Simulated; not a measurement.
# The cost of calculations on BeSi2H6

BeSi2H6 has 9 atoms, and is taken here as neutral and with spin multiplicity 3, which need not be its ground state. A run at the PBE0-D4/def2-TZVP level (129 basis functions) finished in 10 s, on 4 threads of an Arm Neoverse V1. Every run below took under a minute.

Neighbour distances: Be–Si 2.19 Å, Si–H 1.50 Å. Single points, run with an electronic-structure code. Settings: def2-TZVP (129 functions); unrestricted; no search from other starts. Hardware for each run: 4 threads of an Arm Neoverse V1.

| Method | Energy (hartree) | Wall time | Notes |
| --- | --- | --- | --- |
| PBE-D4 | −596.84876 | 4.4 s | started from an earlier run |
| r²SCAN-D4 | −597.12183 | 32 s | started from an earlier run |
| PBE0-D4 | −596.91219 | 10 s |  |

No ratio to PBE-D4 is drawn for r²SCAN-D4 or PBE0-D4, because of different settings or a start from an earlier run.

The PBE0-D4 run was launched with `dft run in.yaml --threads 4 --pin off --events-out ev --progress --plain --max-ram 3916MiB`.

Times are wall-clock times, each measured once on a host shared with other jobs, which makes it rough. The times of the program are those of a development build of December 2026. Results belong to these settings; their convergence is not shown here.
